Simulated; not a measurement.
# How long does CCSD(T) take for BH3O2BrF?

BH3O2BrF has 8 atoms, and is taken here as neutral and with spin multiplicity 1. A run at the CCSD(T)/def2-TZVPP level (214 basis functions) took 93 s, on 8 threads of an Arm Neoverse V1.

Neighbour distances: B–Br 1.96 Å, B–O 1.34 to 1.35 Å, F–H 0.94 Å, O–H 0.96 to 0.97 Å. No bond of normal length joins BH2O2Br and HF, which come within 1.85 Å. The geometry need not be a minimum. Single points, run with an electronic-structure code. Hardware for each run: 8 threads of an Arm Neoverse V1.

| Method | Basis | Energy (hartree) | Correlation energy (hartree) | HOMO–LUMO gap (eV) | Wall time | Notes |
| --- | --- | --- | --- | --- | --- | --- |
| BLYP-D4 | def2-TZVPP (214 functions) | −2851.38085 | – | – | 1.0 s |  |
| PBE-D4 | def2-TZVPP (214 functions) | −2850.71333 | – | – | 1.0 s |  |
| B97M-V | def2-TZVPP (214 functions) | −2850.85248 | – | – | 4.2 s |  |
| r²SCAN-D4 | def2-TZVPP (214 functions) | −2851.24557 | – | – | 2.2 s |  |
| HF | STO-3G (41 functions) | −2816.61447 | – | – | 0.10 s |  |
| B3LYP-D4 | def2-TZVPP (214 functions) | −2851.43193 | – | – | 1.4 s |  |
| PBE0-D4 | def2-TZVPP (214 functions) | −2850.80577 | – | 9.38 | 1.6 s |  |
| ωB97M-V | def2-TZVPP (214 functions) | −2851.16628 | – | – | 4.2 s |  |
| PBE-QIDH | def2-TZVPP (214 functions) | −2850.46116 | – | – | 2.8 s | 13 frozen orbitals |
| MP2 | def2-QZVPP (407 functions) | −2849.87584 | −1.51631 | – | 10 s | 13 frozen orbitals |
| RPA@PBE | def2-TZVPP (214 functions) | −2849.92944 | −1.69250 | – | 2.8 s | 13 frozen orbitals |
| CCSD(T) | def2-TZVPP (214 functions) | −2849.47308 | −1.17560 | – | 93 s | 13 frozen orbitals |

At the same numerical settings on the same kind of machine, PBE-QIDH/def2-TZVPP took about 2.8 times as long as PBE-D4/def2-TZVPP, RPA@PBE/def2-TZVPP about 2.8 times and CCSD(T)/def2-TZVPP about 93 times. No ratio to PBE-D4/def2-TZVPP is drawn for MP2/def2-QZVPP, since the runs differ in settings.

The CCSD(T)/def2-TZVPP run was launched with `dft run in.yaml --threads 8 --pin off --events-out ev --progress --plain --max-ram 19148MiB`.

Times are wall-clock times, each measured once on a host shared with other jobs, which makes it rough. The program was a development build of December 2026, and later builds may differ in speed. Unless noted, its times include a search for a lower state from other starts. Results belong to these settings; their convergence is not shown here.
